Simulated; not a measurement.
# How long does r²SCAN take for OsCl4?

The system is a crystal of composition OsCl4. A run at the r²SCAN level (5 atoms, 10×10×10 k mesh) took 3.0 min, on 1 thread of an Arm Neoverse V2. Every run below took under five minutes.

Cell: 5 atoms, space group I4/mmm, edges of 7.765 Å, angles of 143.5°, 143.5° and 52.5°, 32.89 Å³ per atom. Single points with forces, stress and populations, run with an electronic-structure code. Settings: a 10×10×10 k mesh; spin-polarised. Each one ran with 1 thread of an Arm Neoverse V2.
- PBE (plane waves to 420 eV with PAW; also bands on a path, DOS, Bader charges and fields on a grid): 3.3 min; no gap, pressure 0.0 GPa, largest force 0.000 eV/Å, net moment 3.04 μB
- r²SCAN (plane waves to 500 eV with PAW): 3.0 min; no gap, pressure −1.0 GPa, largest force 0.209 eV/Å, net moment 3.04 μB

No ratio is drawn from the two times, since the runs differ in settings.

The r²SCAN run was launched with `dft run input.yaml --threads 1 --pin off --max-ram 2560MiB --backend cpu --events-out ev --progress --plain --runs-dir out`.

Each time is the wall time of a single run on a host shared with other jobs, which makes it rough. The program was a development build of December 2026, and later builds may differ in speed. With spin, its times can include a search for a lower state. Some runs may not have reached the lowest state. Results belong to these settings; their convergence is not shown here.
